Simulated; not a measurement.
# How long does CCSD(T) take for NSe?

NSe has 2 atoms, and is taken here as neutral and with spin multiplicity 6, which need not be its ground state. A run at the CCSD(T)/def2-QZVPP level (146 basis functions) took 39 s, on 1 thread of an Arm Neoverse V2.

Neighbour distances: N–Se 1.86 Å. Single points, computed with an electronic-structure code. Settings: def2-QZVPP (146 functions). Each run used 1 thread of an Arm Neoverse V2.

| Method | Energy (hartree) | Correlation energy (hartree) | Wall time | Notes |
| --- | --- | --- | --- | --- |
| BLYP | −2456.06786 | – | 8.5 s | unrestricted |
| PBE | −2455.61643 | – | 8.5 s | unrestricted |
| B97M-V | −2455.58989 | – | 32 s | unrestricted |
| r²SCAN | −2456.00145 | – | 21 s | unrestricted |
| HF | −2454.12791 | – | 13 s | unrestricted |
| B3LYP | −2456.07229 | – | 5.5 s | unrestricted |
| PBE0 | −2455.69662 | – | 5.5 s | unrestricted |
| ωB97M-V | −2455.88679 | – | 36 s | unrestricted |
| B2PLYP | −2455.58812 | – | 12 s | 15 frozen orbitals; unrestricted |
| CCSD(T) | −2454.41246 | −0.29584 | 39 s | 15 frozen orbitals; restricted open-shell |

No ratio to PBE is drawn for the higher levels, because of different settings or searches for a lower state.

The CCSD(T) run was launched with `dft run in.yaml --threads 1 --pin off --events-out ev --progress --plain --max-ram 2393MiB`.

Times are wall-clock times, each measured once on a host shared with other jobs, which makes it rough. The program was a development build of December 2026, and later builds may differ in speed. Unless noted, its times include a search for a lower state from other starts. The results hold for the settings shown, and need not be converged.
